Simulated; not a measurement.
# Cu2InAlSe4 at 4 levels of theory: results, times and hardware

The system is a crystal of composition Cu2InAlSe4. A run at the HSE06 level (8 atoms, 4×4×4 k mesh) needed 4.3 min, on 4 threads of an Arm Neoverse V2. Every run below took under five minutes.

Cell: 8 atoms, space group I-4, edges of 6.965 Å, angles of 131.7°, 131.7° and 70.7°, 23.05 Å³ per atom. Single points with forces, stress and bands on a path, run with an electronic-structure code. Settings: no spin polarisation. Hardware for each run: 4 threads of an Arm Neoverse V2.
- PBE (plane waves to 420 eV with PAW; 6×6×6 mesh): 24 s; gap 0.32 eV, pressure 2.0 GPa, largest force 0.133 eV/Å
- r²SCAN (plane waves to 500 eV with PAW; 6×6×6 mesh): 29 s; gap 0.69 eV, pressure 0.0 GPa, largest force 0.002 eV/Å
- HSE06 (plane waves to 420 eV with PAW; 4×4×4 mesh): 4.3 min; gap 1.47 eV, pressure 0.6 GPa, largest force 0.245 eV/Å
- PBE0 (plane waves to 420 eV with PAW; 4×4×4 mesh): 4.3 min; gap 2.09 eV, pressure 0.5 GPa, largest force 0.259 eV/Å

No ratio to PBE is drawn for r²SCAN, HSE06 or PBE0, since the runs differ in settings.

Starting cell: 8 atoms, space group I-4, edges of 7.039 Å, angles of 131.7°, 131.7° and 70.7°, 23.79 Å³ per atom. Relaxation of cell and atoms, run with an electronic-structure code. Settings: plane waves to 500 eV with PAW; a 6×6×6 k mesh; no spin polarisation. r²SCAN took 1.7 min on 4 threads of an Arm Neoverse V2. Result: relaxed volume 23.05 Å³/atom, gap 0.69 eV.

The HSE06 run was launched with `dft run input.yaml --threads 4 --pin off --max-ram 5529MiB --backend cpu --events-out ev --progress --plain --runs-dir out`.

Each time is the wall time of a single run on a host shared with other jobs, which makes it rough. The times of the program are those of a development build of December 2026. Gaps are read on the k mesh, which can miss the band edges. The results hold for the settings shown, and need not be converged.
